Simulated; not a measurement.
# How long does CCSD(T) take for MgSiH4Cl2?

MgSiH4Cl2 has 8 atoms, and is taken here as neutral and with spin multiplicity 1. A run at the CCSD(T)/def2-TZVPP level (214 basis functions) needed 67 s, on 4 threads of an Arm Neoverse V2. Every run below took under five minutes.

Neighbour distances: Mg–Cl 2.18 to 2.19 Å, Si–H 1.48 to 1.51 Å, Mg–H 2.07 Å. The geometry need not be a minimum. Single points, computed with an electronic-structure code. Each run used 4 threads of an Arm Neoverse V2.

| Method | Basis | Energy (hartree) | Correlation energy (hartree) | HOMO–LUMO gap (eV) | Wall time | Notes |
| --- | --- | --- | --- | --- | --- | --- |
| BLYP-D4 | def2-TZVPP (214 functions) | −1412.55124 | – | – | 1.4 s |  |
| PBE-D4 | def2-TZVPP (214 functions) | −1411.89091 | – | – | 1.4 s |  |
| B97M-V | def2-TZVPP (214 functions) | −1412.19880 | – | – | 6.5 s |  |
| r²SCAN-D4 | def2-TZVPP (214 functions) | −1412.43988 | – | – | 3.1 s |  |
| HF | STO-3G (40 functions) | −1394.41776 | – | – | 0.10 s |  |
| B3LYP-D4 | def2-TZVPP (214 functions) | −1412.64291 | – | – | 1.9 s |  |
| PBE0-D4 | def2-TZVPP (214 functions) | −1412.02021 | – | 7.35 | 2.2 s |  |
| ωB97M-V | def2-TZVPP (214 functions) | −1412.46189 | – | – | 6.0 s |  |
| PBE-QIDH | def2-TZVPP (214 functions) | −1411.73418 | – | – | 3.5 s | 16 frozen orbitals |
| MP2 | def2-QZVPP (393 functions) | −1410.91408 | −0.80821 | – | 10 s | 16 frozen orbitals |
| RPA@PBE | def2-TZVPP (214 functions) | −1411.23655 | −1.22362 | – | 3.1 s | 16 frozen orbitals |
| CCSD(T) | def2-TZVPP (214 functions) | −1410.86769 | −0.80639 | – | 67 s | 16 frozen orbitals |

With matching settings and hardware, PBE-QIDH/def2-TZVPP took about 2.6 times as long as PBE-D4/def2-TZVPP, RPA@PBE/def2-TZVPP about 2.3 times and CCSD(T)/def2-TZVPP about 49 times. No ratio to PBE-D4/def2-TZVPP is drawn for MP2/def2-QZVPP, since the runs differ in settings.

The CCSD(T)/def2-TZVPP run was launched with `dft run in.yaml --threads 4 --pin off --events-out ev --progress --plain --max-ram 9574MiB`.

Times are wall-clock times, each measured once on a host shared with other jobs, which makes it rough. The times of the program are those of a development build of December 2026. Unless noted, its times include a search for a lower state from other starts. Results belong to these settings; their convergence is not shown here.
